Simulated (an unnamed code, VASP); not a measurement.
# The cost of calculations on CdSnAs2

The system is a crystal of composition CdSnAs2. A relaxation of cell and atoms at the r²SCAN+rVV10 level (8 atoms, 6×4×4 k mesh) finished in 2.5 min in the unnamed code, on 2 threads of an AMD EPYC 7R13 (Zen 3).

Starting cell: 8 atoms, space group Pmn2_1, edges of 4.326, 8.585 and 6.069 Å, angles of 90°, 28.17 Å³ per atom. Relaxation of cell and atoms, run with the unnamed code. Settings: plane waves to 500 eV with PAW; a 6×4×4 k mesh; no spin polarisation. r²SCAN+rVV10 took 2.5 min on 2 threads of an AMD EPYC 7R13 (Zen 3). Result: relaxed volume 28.23 Å³/atom, no gap.

The cell is the same as at the start above. Single point with forces and stress, run with VASP 6.6.1. Settings: plane waves to 500 eV with PAW (As, Cd, Sn_d); a 6×4×4 k mesh; no spin polarisation; PBEsol with 1 MPI rank on an Intel Xeon. Result: no gap, pressure 0.2 GPa, largest force 0.010 eV/Å.

The r²SCAN+rVV10 run was launched with `dft run input.yaml --threads 2 --pin off --max-ram 20275MiB --backend cpu --events-out ev --progress --plain --runs-dir out`.

Times are wall-clock times, each measured once on a shared host, where other jobs can slow it. The unnamed code was a development build of December 2026, and later builds may differ in speed. The results hold for the settings shown, and need not be converged.
